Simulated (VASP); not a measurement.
# The cost of calculations on Ca3ScCoO6

The system is a periodic cell of composition Ca3ScCoO6. A run at the r²SCAN level (22 atoms, 3×3×3 k mesh) took 21 min in VASP, with 4 MPI ranks on an AMD EPYC 7R13 (Zen 3).

Cell: 22 atoms, space group R-3c, edges of 6.396 Å, angles of 92.5°, 11.86 Å³ per atom. Single points with forces, stress, populations and field gradients, run with VASP 6.6.1. Settings: a 3×3×3 k mesh; spin-polarised.
- revPBE (plane waves to 520 eV with PAW (Ca_sv, Co, O, Sc_sv)): 10 min with 1 MPI rank on an Intel Xeon Platinum 8488C (Sapphire Rapids); gap 1.63 eV, pressure 3.2 GPa, largest force 0.060 eV/Å
- r²SCAN (plane waves to 580 eV with PAW (Ca_sv, Co, O, Sc_sv)): 21 min with 4 MPI ranks on an AMD EPYC 7R13 (Zen 3); gap 2.33 eV, pressure −3.5 GPa, largest force 0.200 eV/Å

No ratio is drawn from the two times, since the runs differ in hardware and settings. The time of r²SCAN includes a first step with PBE, which took 7.0 min. A busy host probably lengthened the run of r²SCAN.

Each step of the r²SCAN run was launched with `mpirun -np 4 vasp_std > vasp.out`.

Each time is the wall time of a single run on a host shared with other jobs, which makes it rough. Gaps are read on the k mesh, which can miss the band edges. Some runs may not have reached the lowest state. Results belong to these settings; their convergence is not shown here.
